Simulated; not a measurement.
# The cost of calculations on BN2H5Cl

BN2H5Cl has 9 atoms, and is taken here as neutral and with spin multiplicity 2. A geometry optimisation at the B3LYP-D4/def2-SVP level (85 basis functions) took 33 s, on 2 threads of an Arm Neoverse N1. Every run below took under a minute.

Neighbour distances at the start: B–N 1.40 Å, Cl–H 1.34 Å, N–H 1.01 to 1.02 Å. No bond of normal length joins BN2H4 and HCl, which come within 3.06 Å. Geometry optimisation, run with an electronic-structure code. Settings: def2-SVP (85 functions); unrestricted. B3LYP-D4 took 33 s on 2 threads of an Arm Neoverse N1. Result: energy −597.34882 hartree, dipole 1.42 D.

Neighbour distances at the start: B–N 1.39 Å, Cl–H 1.36 Å, N–H 1.02 to 1.03 Å. No bond of normal length joins BN2H4 and HCl, which come within 2.37 Å. Geometry optimisation, run with an electronic-structure code. Settings: def2-SVP (85 functions); unrestricted. LDA took 19 s on 2 threads of an Arm Neoverse V1. Result: energy −594.64732 hartree, dipole 4.37 D.

The B3LYP-D4 run was launched with `dft run input.yaml --threads 2 --pin off --max-ram 3072MiB --backend cpu --events-out ev --progress --plain --runs-dir out`.

Times are wall-clock times, each measured once on a shared host, where other jobs can slow it. The program was a development build of December 2026, and later builds may differ in speed. Unless noted, its times include a search for a lower state from other starts. Results belong to these settings; their convergence is not shown here.
